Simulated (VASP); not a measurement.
# K3Cd: results and run times by method

The system is a crystal of composition K3Cd. A relaxation of cell and atoms at the r²SCAN level (4 atoms, 4×4×4 k mesh) needed 28 min in VASP, with 1 MPI rank on an AMD EPYC 7R13 (Zen 3).

Starting cell: 4 atoms, space group Pm-3m, edges of 5.953 Å, angles of 90°, 52.74 Å³ per atom. Relaxations of cell and atoms, computed with VASP 6.6.1. Settings: no spin polarisation.
- LDA (plane waves to 500 eV with PAW (Cd, K_sv); 7×7×7 mesh): 3.3 min with 1 MPI rank on an Intel Xeon; relaxed volume 43.05 Å³/atom, no gap
- PBEsol (plane waves to 500 eV with PAW (Cd, K_sv); 5×5×5 mesh): 4.5 min with 1 MPI rank on an AMD EPYC (Zen 3); relaxed volume 48.74 Å³/atom, no gap
- r²SCAN (plane waves to 600 eV with PAW (Cd, K_sv); 4×4×4 mesh): 28 min with 1 MPI rank on an AMD EPYC 7R13 (Zen 3); relaxed volume 51.24 Å³/atom, no gap

No ratio to LDA is drawn for r²SCAN, since the runs differ in hardware and settings. The time of r²SCAN includes a first step with PBE, which took 78 s.

Each step of the r²SCAN run was launched with `mpirun -np 1 vasp_std > vasp.out`.

Times are wall-clock times, each measured once on a shared host, where other jobs can slow it. Results belong to these settings; their convergence is not shown here.
